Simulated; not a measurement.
# CH3BO2Si at 11 levels of theory: results, times and hardware

CH3BO2Si has 8 atoms, and is taken here as neutral and with spin multiplicity 1. A run at the CCSD(T)/def2-TZVPP level (208 basis functions) took 30 s, on 2 threads of an Intel Xeon 6975P-C (Granite Rapids). Every run below took under a minute.

Neighbour distances include: Si–O 1.63 Å, B–Si 1.84 Å, C–O 1.15 Å, B–C 1.45 Å. Single points, computed with an electronic-structure code. Hardware for each run: 2 threads of an Intel Xeon 6975P-C (Granite Rapids).

| Method | Basis | Energy (hartree) | Correlation energy (hartree) | HOMO–LUMO gap (eV) | Dipole (D) | Wall time | Notes |
| --- | --- | --- | --- | --- | --- | --- | --- |
| LDA | def2-TZVPP (208 functions) | −501.94205 | – | 2.54 | – | 0.85 s |  |
| BLYP-D4 | def2-TZVPP (208 functions) | −504.78100 | – | 2.55 | – | 1.4 s |  |
| B97M-V | def2-TZVPP (208 functions) | −504.70101 | – | 2.87 | – | 3.7 s |  |
| r²SCAN-D4 | def2-TZVPP (208 functions) | −504.67078 | – | 2.85 | 3.25 | 2.4 s | also forces |
| BHLYP-D4 | def2-TZVPP (208 functions) | −504.69436 | – | 5.73 | – | 1.9 s |  |
| HSE06-D4 | def2-TZVPP (208 functions) | −504.42581 | – | 3.42 | – | 2.0 s |  |
| PBE0-D4 | def2-TZVPP (208 functions) | −504.44267 | – | 4.17 | – | 1.9 s |  |
| PBE-QIDH | def2-TZVPP (208 functions) | −504.31292 | – | – | – | 4.4 s | 9 frozen orbitals |
| MP2 | def2-QZVPP (388 functions) | −503.96549 | −0.89879 | – | – | 13 s | 9 frozen orbitals |
| RPA@PBE | def2-TZVPP (208 functions) | −504.31722 | −1.33232 | – | – | 3.7 s | 9 frozen orbitals |
| CCSD(T) | def2-TZVPP (208 functions) | −503.94321 | −0.89515 | – | – | 30 s | 9 frozen orbitals |

With matching settings and hardware, PBE-QIDH/def2-TZVPP took about 3.2 times as long as BLYP-D4/def2-TZVPP, RPA@PBE/def2-TZVPP about 2.7 times and CCSD(T)/def2-TZVPP about 22 times. No ratio to BLYP-D4/def2-TZVPP is drawn for r²SCAN-D4/def2-TZVPP or MP2/def2-QZVPP, since the runs differ in settings.

The CCSD(T)/def2-TZVPP run was launched with `dft run in.yaml --threads 2 --pin off --events-out ev --progress --plain --max-ram 4352MiB`.

Each time is the wall time of a single run on a host shared with other jobs, which makes it rough. The program was a development build of December 2026, and later builds may differ in speed. Unless noted, its times include a search for a lower state from other starts. The results hold for the settings shown, and need not be converged.
